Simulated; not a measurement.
The cost of calculations on Al2GeH5F

Al2GeH5F has 9 atoms, and is taken here as neutral and with spin multiplicity 1. A run at the CCSD(T)/def2-SVP level (107 basis functions) needed 7.8 s, on 2 threads of an Arm Neoverse V1. Every run below took under a minute.

Neighbour distances: Al–Ge 2.45 to 2.52 Å, Al–F 1.80 to 1.96 Å, Ge–H 1.54 Å, Al–H 1.59 Å. Single points, computed with an electronic-structure code. Each one ran with 2 threads of an Arm Neoverse V1.

Method   Basis                       Energy (hartree)  Correlation energy (hartree)  HOMO–LUMO gap (eV)  Dipole (D)  Wall time  Notes
PBE0     def2-TZVPD (225 functions)  −2664.25269       –                             4.44                2.51        11 s       also forces
MP2      def2-TZVPP (233 functions)  −2662.36074       −0.67616                      –                   –           6.3 s      20 frozen orbitals
CCSD(T)  def2-SVP (107 functions)    −2661.72956       −0.60232                      –                   –           7.8 s      20 frozen orbitals

No ratio to PBE0/def2-TZVPD is drawn for MP2/def2-TZVPP or CCSD(T)/def2-SVP, since the runs differ in settings.

The CCSD(T)/def2-SVP run was launched with:
    dft run input.yaml --threads 2 --pin off --max-ram 4350MiB --events-out events.jsonl --progress --plain --runs-dir runs

Times are wall-clock times, each measured once on a shared host, where other jobs can slow it. The program was a development build of December 2026, and later builds may differ in speed. Unless noted, its times include a search for a lower state from other starts. The results hold for the settings shown, and need not be converged.
